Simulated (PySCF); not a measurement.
What B97-2 and PBE0 cost for C4H4F2

C4H4F2 (SMILES C#CCC(F)F) has 10 atoms, and is taken here as neutral and with spin multiplicity 1. A TDDFT calculation at the PBE0/def2-SVPD level (158 basis functions) needed 13 s in PySCF, on 1 thread of an Arm Neoverse V1. Every run below took under a minute.

Neighbour distances: C–F 1.35 to 1.36 Å, C–C 1.20 to 1.53 Å, C–H 1.05 to 1.10 Å. TDDFT calculations with polarisability, run with PySCF 2.14.0 (with in-house routines). Settings: def2-SVPD (158 functions); density fitting. Each one ran with 1 thread of an Arm Neoverse V1.

Method  Lowest singlet excitation (eV)  HOMO–LUMO gap (eV)  Wall time  Notes
B97-2   6.78                            8.56                12 s       3 singlets and 2 triplets
PBE0    6.74                            8.84                13 s       6 singlets and 2 triplets

No cost ratio is given, since the runs differ in settings.

Times are wall-clock times, each measured once on a host shared with other jobs, which makes it rough. Results belong to these settings; their convergence is not shown here.
